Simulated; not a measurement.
# What PBE and r²SCAN cost for SnTe3

The system is a crystal of composition SnTe3. A run at the r²SCAN level (8 atoms, 6×6×6 k mesh) took 32 s, on 1 thread of an Intel Xeon 6975P-C (Granite Rapids). Every run below took under a minute.

Cell: 8 atoms, space group R-3m, edges of 6.418 Å, angles of 90.2°, 33.04 Å³ per atom. Single points with forces and stress, run with an electronic-structure code. Settings: no spin polarisation. Each run used 1 thread of an Intel Xeon 6975P-C (Granite Rapids).

| Method | Basis | k mesh | Gap (eV) | Pressure (GPa) | Largest force (eV/Å) | Wall time |
| --- | --- | --- | --- | --- | --- | --- |
| PBE | PAW, 420 eV | 3×3×3 | none | 0.2 | 0.119 | 3.8 s |
| r²SCAN | PAW, 500 eV | 6×6×6 | none | −0.7 | 0.062 | 32 s |

No ratio is drawn from the two times, since the runs differ in settings.

The r²SCAN run was launched with `dft run input.yaml --threads 1 --pin off --max-ram 2560MiB --backend cpu --events-out ev --progress --plain --runs-dir out`.

Each time is the wall time of a single run on a host shared with other jobs, which makes it rough. The program was a development build of December 2026, and later builds may differ in speed. The results hold for the settings shown, and need not be converged.
